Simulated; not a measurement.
SbH2SF: results and run times by method

SbH2SF has 5 atoms, and is taken here with a charge of +1 and with spin multiplicity 2. A run at the CCSD(T)/def2-TZVPP level (151 basis functions) needed 2.8 min, on 2 threads of an Arm Neoverse V2.

Neighbour distances: Sb–S 2.41 Å, Sb–F 1.92 Å, Sb–H 1.72 Å, S–H 1.34 Å. Single points, run with an electronic-structure code. Settings: unrestricted; core potential. Each one ran with 2 threads of an Arm Neoverse V2.

Method     Basis                       Energy (hartree)  Correlation energy (hartree)  Wall time  Notes
PBE-D4     def2-TZVPP (151 functions)  −738.97233        –                             7.0 s
r²SCAN-D4  def2-TZVPP (151 functions)  −739.25772        –                             15 s
B3LYP-D4   def2-TZVPP (151 functions)  −739.33557        –                             11 s
PBE0-D4    def2-TZVPP (151 functions)  −738.99969        –                             8.0 s
ωB97M-V    def2-TZVPP (151 functions)  −739.13321        –                             36 s
B2PLYP     def2-TZVPP (151 functions)  −738.83591        –                             14 s       10 frozen orbitals
MP2        def2-QZVPP (269 functions)  −738.19621        −1.01307                      49 s       10 frozen orbitals
CCSD(T)    def2-TZVPP (151 functions)  −737.94156        −0.77902                      2.8 min    10 frozen orbitals

No ratio to PBE-D4/def2-TZVPP is drawn for the higher levels, because of different settings or searches for a lower state.

The CCSD(T)/def2-TZVPP run was launched with:
    dft run in.yaml --threads 2 --pin off --events-out ev --progress --plain --max-ram 4352MiB

Times are wall-clock times, each measured once on a host shared with other jobs, which makes it rough. The times of the program are those of a development build of December 2026. Unless noted, its times include a search for a lower state from other starts. The results hold for the settings shown, and need not be converged.
